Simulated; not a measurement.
Ga30Bi2P32: results and run times by method

The system is a supercell of composition Ga30Bi2P32. A run at the HSE06 level (64 atoms, 1×1×1 shifted k mesh) finished in 48 s, on one NVIDIA H100 GPU and 4 threads of an AMD EPYC 7R13 (Zen 3).

Cell: 64 atoms, edges of 10.877 Å, angles of 90°, 20.11 Å³ per atom. Single points with forces, populations, fields on a grid and analysis of states, computed with an electronic-structure code. Settings: a 1×1×1 shifted k mesh; no spin polarisation; symmetry off. Each one ran with one NVIDIA H100 GPU and 4 threads of an AMD EPYC 7R13 (Zen 3).

Method  Basis        Gap (eV)  Largest force (eV/Å)  Wall time
r²SCAN  PAW, 500 eV  1.30      0.077                 12 s
HSE06   PAW, 420 eV  1.60      0.126                 48 s

No ratio is drawn from the two times, since the runs differ in settings.

The HSE06 run was launched with:
    dft run in.yaml --threads 4 --pin off --max-ram 42750MiB --runs-dir r --events-out ev --progress --plain --backend cuda --devices 0, --max-vram 37GiB

Times are wall-clock times, each measured once on a shared host, where other jobs can slow it. Other jobs may have used the GPU too. The program was a development build of December 2026, and later builds may differ in speed. Gaps lie between the cell's highest filled and lowest empty level on the k mesh. Results belong to these settings; their convergence is not shown here.
